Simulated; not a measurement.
# CH6BFOSSi at 8 levels of theory: results, times and hardware

CH6BFOSSi (SMILES FCOB[SiH2]S) has 12 atoms, and is taken here as neutral and with spin multiplicity 1. A run at the CCSD(T)/def2-TZVPP level (292 basis functions) took 3.9 s, on one NVIDIA H100 GPU and 2 threads of an AMD EPYC 7R13 (Zen 3). Every run below took under ten seconds.

Neighbour distances include: Si–S 2.15 Å, B–Si 2.02 Å, C–F 1.36 Å, C–O 1.39 Å. Single points, run with an electronic-structure code. Each one ran with one NVIDIA H100 GPU and 2 threads of an AMD EPYC 7R13 (Zen 3).

| Method | Basis | Energy (hartree) | Correlation energy (hartree) | HOMO–LUMO gap (eV) | Dipole (D) | Wall time | Notes |
| --- | --- | --- | --- | --- | --- | --- | --- |
| PBE-D4 | def2-TZVPP (292 functions) | −928.90019 | – | 3.53 | 2.75 | 2.0 s | also forces |
| r²SCAN-D4 | def2-TZVPP (292 functions) | −929.31411 | – | 4.05 | 2.88 | 3.6 s | also forces |
| B3LYP-D4 | def2-TZVPP (292 functions) | −929.54970 | – | 5.24 | 2.94 | 2.7 s | also forces |
| PBE0-D4 | def2-TZVPP (292 functions) | −928.97280 | – | 5.65 | – | 2.2 s |  |
| ωB97X-V | def2-TZVPP (292 functions) | −929.30628 | – | 10.13 | – | 2.6 s |  |
| B2PLYP | def2-TZVPP (292 functions) | −929.07333 | – | – | – | 2.7 s | 14 frozen orbitals |
| MP2 | def2-QZVPP (548 functions) | −928.15166 | −1.13105 | – | – | 3.8 s | 14 frozen orbitals |
| CCSD(T) | def2-TZVPP (292 functions) | −928.13346 | −1.14394 | – | – | 3.9 s | 14 frozen orbitals |

No ratio to PBE-D4/def2-TZVPP is drawn for the higher levels, because of different settings or a GPU on a shared host.

The CCSD(T)/def2-TZVPP run was launched with `dft run in.yaml --threads 2 --pin off --events-out ev --progress --plain --max-ram 22528MiB --backend cuda --devices 0, --max-vram 18GiB`.

Times are wall-clock times, each measured once on a host shared with other jobs, which makes it rough. Other jobs may have used the GPU too. The times of the program are those of a development build of December 2026. Unless noted, its times include a search for a lower state from other starts. The results hold for the settings shown, and need not be converged.
